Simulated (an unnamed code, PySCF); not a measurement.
How long does CCSD(T) take for C3H8O3S?

C3H8O3S (SMILES CCOS(C)(=O)=O) has 15 atoms, and is taken here as neutral and with spin multiplicity 1. A run at the CCSD(T)/def2-SVP level (142 basis functions) took 29 s in the unnamed code, on 4 threads of an Arm Neoverse V1.

Neighbour distances include: S–O 1.42 to 1.60 Å, C–S 1.80 Å, C–O 1.42 Å, C–C 1.52 Å. NMR calculations, run with PySCF 2.14.0 (with in-house routines). Settings: pcSseg-1 (166 functions); density fitting. Hardware for each run: 1 thread of an Arm Neoverse V1.

Method  Mean C shielding (ppm)  Mean H shielding (ppm)  HOMO–LUMO gap (eV)  Notes
revPBE  139.5                   29.17                   7.48
B3LYP   138.2                   29.23                   9.32                also field gradients
PBE0    144.3                   29.13                   9.98                also field gradients

No ratio to revPBE is drawn for B3LYP or PBE0, since the runs differ in settings.

Another geometry was used too. Neighbour distances include: S–O 1.45 to 1.63 Å, C–S 1.77 Å, C–O 1.43 Å, C–C 1.51 Å. Single points, run with the unnamed code. Hardware for each run: 4 threads of an Arm Neoverse V1.

Method   Basis                       Energy (hartree)  Correlation energy (hartree)  Wall time  Notes
MP2      def2-TZVPP (340 functions)  −741.93606        −1.42627                      8.1 s      11 frozen orbitals
CCSD(T)  def2-SVP (142 functions)    −741.10952        −1.21320                      29 s       11 frozen orbitals

No cost ratio is given, since the runs differ in settings.

Another geometry was used too. Neighbour distances include: S–O 1.43 to 1.61 Å, C–S 1.79 Å, C–O 1.42 Å, C–C 1.52 Å. Single point, computed with the unnamed code. Settings: def2-SVP (142 functions); no search from other starts. r²SCAN-D4 took 1.9 s on 4 threads of an Arm Neoverse V1. Result: energy −742.33798 hartree.

The CCSD(T)/def2-SVP run was launched with:
    dft run input.yaml --threads 4 --pin off --max-ram 7830MiB --events-out events.jsonl --progress --plain --runs-dir runs

Each time is the wall time of a single run on a shared host, where other jobs can slow it. The times of the unnamed code are those of a development build of December 2026. Unless noted, its times include a search for a lower state from other starts. The results hold for the settings shown, and need not be converged.
